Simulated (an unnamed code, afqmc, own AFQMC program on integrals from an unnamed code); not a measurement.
# What PBE and CCSDTQ cost for BSiH3

BSiH3 has 5 atoms, and is taken here as neutral and with spin multiplicity 1. A run at the CCSDTQ/cc-pVDZ level (47 basis functions) finished in 34 s in the unnamed code, on one NVIDIA H100 GPU and 2 threads of an AMD EPYC 7R13 (Zen 3).

Neighbour distances: B–Si 2.13 Å, Si–H 1.49 Å. The geometry need not be a minimum. Single points, run with the unnamed code.

| Method | Basis | Energy (hartree) | Correlation energy (hartree) | Wall time | Hardware | Notes |
| --- | --- | --- | --- | --- | --- | --- |
| PBE | cc-pVTZ (106 functions) | −315.78539 | – | 35 s | 1 thread, AMD EPYC 7R13 (Zen 3) | unrestricted |
| r²SCAN | cc-pVTZ (106 functions) | −315.94009 | – | 43 s | 1 thread, AMD EPYC 7R13 (Zen 3) | unrestricted |
| HF | cc-pVTZ (106 functions) | −315.23939 | – | 12 s | 1 thread, AMD EPYC 7R13 (Zen 3) | unrestricted |
| B3LYP | cc-pVTZ (106 functions) | −316.01920 | – | 61 s | 1 thread, AMD EPYC 7R13 (Zen 3) | unrestricted |
| PBE0 | cc-pVTZ (106 functions) | −315.82412 | – | 34 s | 1 thread, AMD EPYC 7R13 (Zen 3) | unrestricted |
| ωB97M-V | cc-pVTZ (106 functions) | −315.94569 | – | 15 s | 1 thread, AMD EPYC 7R13 (Zen 3) | unrestricted |
| B2PLYP | cc-pVTZ (106 functions) | −315.83620 | – | 2.0 min | 1 thread, AMD EPYC 7R13 (Zen 3) | 6 frozen orbitals; unrestricted |
| RPA@PBE | cc-pVTZ (106 functions) | −315.62468 | −0.41346 | 57 s | 1 thread, AMD EPYC 7R13 (Zen 3) | 6 frozen orbitals; unrestricted |
| SC-NEVPT2(2,2) | cc-pVTZ (106 functions) | −315.42241 | – | 1.3 s | 1 × NVIDIA H100 + 2 threads, AMD EPYC 7R13 (Zen 3) | frozen core |
| CCSD(T) | cc-pVTZ (106 functions) | −315.47560 | −0.24807 | 2.2 s | 1 thread, AMD EPYC 7R13 (Zen 3) | 6 frozen orbitals |
| CCSDT(Q) | cc-pVTZ (106 functions) | −315.47737 | −0.24984 | 3.2 s | 1 × NVIDIA H100 + 2 threads, AMD EPYC 7R13 (Zen 3) | 6 frozen orbitals |
| CCSDTQ | cc-pVDZ (47 functions) | −315.42287 | −0.21425 | 34 s | 1 × NVIDIA H100 + 2 threads, AMD EPYC 7R13 (Zen 3) | 6 frozen orbitals |

No ratio to PBE/cc-pVTZ is drawn for the higher levels, because of different hardware or settings or searches for a lower state. ⟨S²⟩ of the unrestricted determinant reaches 0.66, against 0.00 for a pure spin state. CCSDT(Q)/cc-pVTZ lies 1.77 millihartree below CCSD(T)/cc-pVTZ. A busy host probably lengthened the run of CCSDTQ/cc-pVDZ.

The geometry is the same as above. Single point, run with afqmc (an in-house AFQMC program). Settings: cc-pVDZ (47 functions); 10 correlated electrons; integrals made beforehand. AFQMC/HF (phaseless, with the HF trial state; statistical error 2.39 millihartree) result: energy −315.42802 hartree.

The CCSDTQ/cc-pVDZ run was launched with `dft run in.yaml --threads 2 --pin off --events-out ev --progress --plain --max-ram 24576MiB --backend cuda --devices 0, --max-vram 18GiB`.

Times are wall-clock times, each measured once on a host shared with other jobs, which makes it rough. Other jobs may have used the GPU too. The unnamed code was a development build of December 2026, and later builds may differ in speed. Unless noted, its times include a search for a lower state from other starts. Results belong to these settings; their convergence is not shown here.
